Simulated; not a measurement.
YbAg2F2: results and run times by method

The system is a crystal of composition YbAg2F2. A run at the r²SCAN level (5 atoms, 8×8×6 k mesh) needed 2.5 min, on 1 thread of an Intel Xeon 6975P-C (Granite Rapids). Every run below took under five minutes.

Cell: 5 atoms, space group P4mm, edges of 4.000, 4.000 and 6.280 Å, angles of 90°, 20.09 Å³ per atom. Single points with forces, stress and populations, run with an electronic-structure code. Settings: an 8×8×6 k mesh; spin-polarised. Each run used 1 thread of an Intel Xeon 6975P-C (Granite Rapids).

Method  Basis        Gap (eV)  Pressure (GPa)  Largest force (eV/Å)  Net moment (μB)  Wall time  Notes
PBE     PAW, 420 eV  none      0.0             0.003                 0.39             98 s       started from an earlier run; also bands on a path, DOS, Bader charges and fields on a grid
r²SCAN  PAW, 500 eV  none      −2.9            0.124                 0.52             2.5 min

No ratio is drawn from the two times, since the runs differ in settings.

The r²SCAN run was launched with:
    dft run input.yaml --threads 1 --pin off --max-ram 2560MiB --backend cpu --events-out ev --progress --plain --runs-dir out

Times are wall-clock times, each measured once on a host shared with other jobs, which makes it rough. The times of the program are those of a development build of December 2026. With spin, its times can include a search for a lower state. Some runs may not have reached the lowest state. The results hold for the settings shown, and need not be converged.
